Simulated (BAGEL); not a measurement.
# Timings for C2H3BF2: HF, B3LYP and more

C2H3BF2 has 8 atoms, and is taken here with a charge of +2 and with spin multiplicity 1. A run at the B3LYP/6-31G* level (76 basis functions) finished in 7.8 s in BAGEL, on 1 thread of an Arm Neoverse V1.

Neighbour distances: B–F 1.28 to 1.29 Å, C–C 1.30 Å, B–C 1.64 Å, C–H 1.09 to 1.10 Å. Single points, computed with BAGEL 1.2.2. Settings: 6-31G* (76 functions); density fitting with qzvpp-jkfit. Each run used 1 thread of an Arm Neoverse V1.

| Method | Energy (hartree) | HOMO–LUMO gap (eV) | Wall time |
| --- | --- | --- | --- |
| HF | −300.11505 | 10.66 | 1.4 s |
| B3LYP | −301.56613 | 2.19 | 7.8 s |
| PBE0 | −301.23522 | 2.61 | 7.2 s |

No ratio to HF is drawn for B3LYP or PBE0, because of a very short run.

The B3LYP run was launched with `BAGEL_NUM_THREADS=1 BAGEL job.json > job.out`.

Each time is the wall time of a single run on a host shared with other jobs, which makes it rough. The results hold for the settings shown, and need not be converged.
